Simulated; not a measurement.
How long does PBE0 take for AgGaSe2?

The system is a crystal of composition AgGaSe2. A run at the PBE0 level (8 atoms, 4×4×4 k mesh) finished in 3.4 min, on 2 threads of an AMD EPYC 9R14 (Zen 4). Every run below took under five minutes.

Starting cell: 8 atoms, space group I-42d, edges of 6.897 Å, angles of 128.5°, 128.5° and 75.8°, 24.42 Å³ per atom. Relaxations of cell and atoms, computed with an electronic-structure code. Settings: a 6×6×6 k mesh; no spin polarisation. Each one ran with 2 threads of an AMD EPYC 9R14 (Zen 4).

Method  Basis                         Relaxed volume (Å³/atom)  Gap (eV)  Wall time
LDA     PAW (an earlier set), 420 eV  23.46                     0.19      80 s
PBE     PAW (an earlier set), 420 eV  25.75                     0.21      87 s
r²SCAN  PAW (an earlier set), 500 eV  24.87                     0.84      2.4 min

No ratio to PBE is drawn for r²SCAN, since the runs differ in settings.

Another cell: 8 atoms, space group I-42d, edges of 6.949 Å, angles of 128.7°, 128.7° and 75.5°, 24.87 Å³ per atom. Single point with forces, stress, DOS, Bader charges, populations and fields on a grid, computed with an electronic-structure code. Settings: plane waves to 420 eV with PAW (an earlier set); a 4×4×4 k mesh; no spin polarisation. PBE0 took 3.4 min on 2 threads of an AMD EPYC 9R14 (Zen 4). Result: gap 2.01 eV, pressure 0.4 GPa, largest force 0.064 eV/Å.

The PBE0 run was launched with:
    dft run input.yaml --threads 2 --pin off --max-ram 5632MiB --backend cpu --events-out ev --progress --plain --runs-dir out

Each time is the wall time of a single run on a shared host, where other jobs can slow it. The times of the program are those of a development build of December 2026. Gaps are read on the k mesh, which can miss the band edges. Results belong to these settings; their convergence is not shown here.
